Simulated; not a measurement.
Timings for C3H6Te: HF and r²SCAN

C3H6Te (SMILES C=C[Te]C) has 10 atoms, and is taken here as neutral and with spin multiplicity 1. A run at the r²SCAN-D4/def2-SVP level (98 basis functions) needed 0.97 s, on 2 threads of an Intel Xeon Platinum 8375C (Ice Lake). Every run below took under ten seconds.

Neighbour distances: C–Te 2.14 to 2.17 Å, C–C 1.32 Å, C–H 1.08 Å. Single points, run with an electronic-structure code. Each run used 2 threads of an Intel Xeon Platinum 8375C (Ice Lake).

Method     Basis                    Energy (hartree)  Wall time  Notes
r²SCAN-D4  def2-SVP (98 functions)  −385.83860        0.97 s     no search from other starts; core potential
HF         STO-3G (48 functions)    −6662.78977       0.30 s

No ratio is drawn from the two times, since the runs differ in settings.

The r²SCAN-D4/def2-SVP run was launched with:
    dft run input.yaml --threads 2 --pin off --max-ram 4350MiB --events-out events.jsonl --progress --plain --runs-dir runs

Each time is the wall time of a single run on a shared host, where other jobs can slow it. The program was a development build of December 2026, and later builds may differ in speed. Unless noted, its times include a search for a lower state from other starts. The results hold for the settings shown, and need not be converged.
